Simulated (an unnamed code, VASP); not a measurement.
# What r²SCAN cost for AuAgCl4

The system is a crystal of composition AuAgCl4. A relaxation of cell and atoms at the r²SCAN+rVV10 level (6 atoms, 4×4×6 k mesh) finished in 58 min in VASP, with 1 MPI rank on an Intel Xeon.

Starting cell: 6 atoms, space group Cmmm, edges of 5.870, 5.870 and 3.953 Å, angles of 90°, 90° and 91°, 22.70 Å³ per atom. Relaxation of cell and atoms, computed with VASP 6.6.1. Settings: plane waves to 550 eV with PAW (Ag, Au, Cl); a 4×4×6 k mesh; no spin polarisation. r²SCAN+rVV10 took 58 min with 1 MPI rank on an Intel Xeon. Result: relaxed volume 23.12 Å³/atom, no gap.

The time of r²SCAN+rVV10 includes a first relaxation with PBE, which took 16 min.

Starting cell: 6 atoms, space group P1, edges of 5.891, 5.905 and 3.930 Å, angles of 90°, 90.6° and 90.8°, 22.78 Å³ per atom. Relaxation of cell and atoms, run with the unnamed code. Settings: plane waves to 420 eV with PAW; a 4×4×4 k mesh; no spin polarisation; PBEsol. Result: relaxed volume 24.15 Å³/atom, no gap.

Each step of the r²SCAN+rVV10 run was launched with `mpirun -np 1 vasp_std > vasp.out`.

Times are wall-clock times, each measured once on a host shared with other jobs, which makes it rough. The unnamed code was a development build of December 2026. Results belong to these settings; their convergence is not shown here.
